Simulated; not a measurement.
# How long does CCSD(T) take for CH8S2Si2?

CH8S2Si2 (SMILES [SiH3][SiH2]SCS) has 13 atoms, and is taken here as neutral and with spin multiplicity 1. A run at the CCSD(T)/def2-TZVPP level (311 basis functions) finished in 5.9 min, on 4 threads of an Intel Xeon Platinum 8581C (Emerald Rapids).

Neighbour distances include: Si–S 2.15 Å, Si–Si 2.35 Å, C–S 1.80 to 1.81 Å, S–H 1.34 Å. Single points, computed with an electronic-structure code. Hardware for each run: 4 threads of an Intel Xeon Platinum 8581C (Emerald Rapids).

| Method | Basis | Energy (hartree) | Correlation energy (hartree) | HOMO–LUMO gap (eV) | Dipole (D) | Wall time | Notes |
| --- | --- | --- | --- | --- | --- | --- | --- |
| LDA | def2-TZVPP (311 functions) | −1412.87858 | – | 4.20 | – | 1.6 s |  |
| BLYP-D4 | def2-TZVPP (311 functions) | −1418.33925 | – | 4.28 | – | 2.3 s |  |
| B97M-V | def2-TZVPP (311 functions) | −1418.01035 | – | 4.80 | – | 8.0 s |  |
| r²SCAN-D4 | def2-TZVPP (311 functions) | −1418.22768 | – | 4.75 | 0.95 | 4.7 s | also forces |
| HSE06-D4 | def2-TZVPP (311 functions) | −1417.76593 | – | 5.55 | – | 4.4 s |  |
| PBE0-D4 | def2-TZVPP (311 functions) | −1417.79769 | – | 6.32 | – | 4.2 s |  |
| r²SCANh-D4 | def2-TZVPP (311 functions) | −1418.21999 | – | 5.49 | – | 6.0 s |  |
| PBE-QIDH | def2-TZVPP (311 functions) | −1417.43791 | – | – | – | 6.5 s | 21 frozen orbitals |
| MP2 | def2-QZVPP (577 functions) | −1416.41188 | −0.84756 | – | – | 27 s | 21 frozen orbitals |
| RPA@PBE | def2-TZVPP (311 functions) | −1416.85915 | −1.41169 | – | – | 5.5 s | 21 frozen orbitals |
| CCSD(T) | def2-TZVPP (311 functions) | −1416.42613 | −0.90395 | – | – | 5.9 min | 21 frozen orbitals |

On like hardware and at like settings, PBE-QIDH/def2-TZVPP took about 3.9 times as long as LDA/def2-TZVPP, RPA@PBE/def2-TZVPP about 3.3 times and CCSD(T)/def2-TZVPP about 220 times. No ratio to LDA/def2-TZVPP is drawn for r²SCAN-D4/def2-TZVPP or MP2/def2-QZVPP, since the runs differ in settings.

Neighbour distances at the start include: Si–S 2.18 Å, Si–Si 2.36 Å, C–S 1.83 Å, S–H 1.36 Å. Geometry optimisations, run with an electronic-structure code.

| Method | Basis | Energy (hartree) | Dipole (D) | Wall time | Hardware |
| --- | --- | --- | --- | --- | --- |
| PBE-D4 | def2-SVP (126 functions) | −1417.13583 | 1.06 | 29 s | 1 thread, Arm Neoverse V2 |
| r²SCAN-D4 | def2-SVP (126 functions) | −1417.70533 | 0.96 | 89 s | 1 thread, Arm Neoverse V2 |
| HF | def2-SVP (126 functions) | −1414.99530 | 0.62 | 67 s | 1 thread, Arm Neoverse V2 |
| PBE0-D4 | def2-TZVP (227 functions) | −1417.79548 | 0.90 | 27 s | 4 threads, Intel Xeon Platinum 8581C (Emerald Rapids) |

No ratio to PBE-D4/def2-SVP is drawn for r²SCAN-D4/def2-SVP or PBE0-D4/def2-TZVP, because of different hardware or settings or possibly different numbers of steps.

The CCSD(T)/def2-TZVPP run was launched with `dft run in.yaml --threads 4 --pin off --events-out ev --progress --plain --max-ram 10444MiB`.

Each time is the wall time of a single run on a host shared with other jobs, which makes it rough. The program was a development build of December 2026, and later builds may differ in speed. Unless noted, its times include a search for a lower state from other starts. Results belong to these settings; their convergence is not shown here.
